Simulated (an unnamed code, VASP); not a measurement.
# MgPbO2: results and run times by method

The system is a crystal of composition MgPbO2. A relaxation of cell and atoms at the r²SCAN+rVV10 level (8 atoms, 12×12×2 k mesh) finished in 77 min in VASP, with 1 MPI rank on an AMD EPYC (Zen 5).

Starting cell: 8 atoms, space group P6_3/mmc, edges of 3.238, 3.238 and 11.922 Å, angles of 90°, 90° and 120°, 13.53 Å³ per atom. Relaxation of cell and atoms, computed with VASP 6.6.1. Settings: plane waves to 660 eV with PAW (Mg, O, Pb_d); a 12×12×2 k mesh; no spin polarisation. r²SCAN+rVV10 took 77 min with 1 MPI rank on an AMD EPYC (Zen 5). Result: relaxed volume 13.45 Å³/atom, gap 0.23 eV.

The time of r²SCAN+rVV10 includes a first relaxation with PBE, which took 13 min.

Starting cell: 16 atoms, space group P1, edges of 6.389, 3.238 and 11.749 Å, angles of 89.7°, 90.6° and 120°, 13.15 Å³ per atom. Relaxation of cell and atoms, run with the unnamed code. Further output: fields on a grid. Settings: plane waves to 420 eV with PAW; a 6×6×2 k mesh; no spin polarisation; PBEsol on one NVIDIA H100 GPU and 2 threads of an AMD EPYC 7R13 (Zen 3). Result: relaxed volume 13.80 Å³/atom, gap 0.98 eV.

Each step of the r²SCAN+rVV10 run was launched with `mpirun -np 1 vasp_std > vasp.out`.

Times are wall-clock times, each measured once on a host shared with other jobs, which makes it rough. The unnamed code was a development build of December 2026. Gaps are read on the k mesh, which can miss the band edges. The results hold for the settings shown, and need not be converged.
